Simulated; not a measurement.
# How long does r²SCAN take for C2HPSi?

C2HPSi (SMILES C#CP=[Si]) has 5 atoms, and is taken here as neutral and with spin multiplicity 3, which need not be its ground state. A run at the r²SCAN-D4/def2-SVP level (69 basis functions) took 2.2 s, on 1 thread of an Intel Xeon 6975P-C (Granite Rapids).

Neighbour distances: Si–P 2.26 Å, C–P 1.72 Å, C–C 1.21 Å, C–H 1.05 Å. Single points, run with an electronic-structure code. Settings: unrestricted. Each one ran with 1 thread of an Intel Xeon 6975P-C (Granite Rapids).
- r²SCAN-D4 (def2-SVP, 69 functions; no search from other starts): 2.2 s; energy −707.13004 hartree
- HF (STO-3G, 29 functions): 0.46 s; energy −697.72670 hartree

No ratio is drawn from the two times, since the runs differ in settings. ⟨S²⟩ of the unrestricted determinant reaches 2.29, against 2.00 for a pure spin state.

The r²SCAN-D4/def2-SVP run was launched with `dft run input.yaml --threads 1 --pin off --max-ram 2610MiB --events-out events.jsonl --progress --plain --runs-dir runs`.

Each time is the wall time of a single run on a shared host, where other jobs can slow it. The times of the program are those of a development build of December 2026. Unless noted, its times include a search for a lower state from other starts. Results belong to these settings; their convergence is not shown here.
